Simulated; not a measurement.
# KScO2: results and run times by method

The system is a crystal of composition KScO2. A run at the G₀W₀@PBE level (4 atoms, 6×6×6 k mesh) finished in 17 min, on 2 threads of an Arm Neoverse V1.

Cell: 4 atoms, space group R-3m, edges of 6.381 Å, angles of 29.2°, 13.65 Å³ per atom. Single points, run with an electronic-structure code. Settings: no spin polarisation. Each run used 2 threads of an Arm Neoverse V1.

| Method | Basis | k mesh | Gap (eV) | Pressure (GPa) | Largest force (eV/Å) | Wall time | Notes |
| --- | --- | --- | --- | --- | --- | --- | --- |
| PBE | PAW, 420 eV | 10×10×10 | 3.68 | 2.9 | 0.110 | 5.9 s | also forces, stress and bands on a path |
| r²SCAN | PAW, 500 eV | 10×10×10 | 4.18 | 0.0 | 0.000 | 12 s | also forces, stress and bands on a path |
| HSE06 | PAW, 420 eV | 6×6×6 | 5.36 | −0.1 | 0.103 | 2.7 min | also forces, stress and bands on a path |
| PBE0 | PAW, 420 eV | 6×6×6 | 6.11 | −0.2 | 0.102 | 2.6 min | also forces, stress and bands on a path |
| G₀W₀@PBE | PAW, 420 eV | 6×6×6 | 5.78 | – | – | 17 min | 205 empty bands; screening to 140 eV; contour deformation |

No ratio to PBE is drawn for the higher levels, since the runs differ in settings. The 5.78 eV of G₀W₀@PBE is a quasiparticle gap; its starting point has 3.68 eV.

Starting cell: 4 atoms, space group R-3m, edges of 6.427 Å, angles of 29.2°, 13.99 Å³ per atom. Relaxations of cell and atoms, computed with an electronic-structure code. Settings: an 8×8×8 k mesh; no spin polarisation. Each run used 2 threads of an Arm Neoverse V1.

| Method | Basis | Relaxed volume (Å³/atom) | Gap (eV) | Wall time | Notes |
| --- | --- | --- | --- | --- | --- |
| LDA | PAW, 420 eV | 12.91 | 3.54 | 17 s | also fields on a grid |
| r²SCAN | PAW, 500 eV | 13.65 | 4.18 | 23 s |  |

No ratio is drawn from the two times, since the runs differ in settings.

The G₀W₀@PBE run was launched with `dft run input.yaml --threads 2 --pin off --max-ram 3686MiB --backend cpu --events-out ev --progress --plain --runs-dir out`.

Times are wall-clock times, each measured once on a host shared with other jobs, which makes it rough. The times of the program are those of a development build of December 2026. Gaps are read on the k mesh, which can miss the band edges. The results hold for the settings shown, and need not be converged.
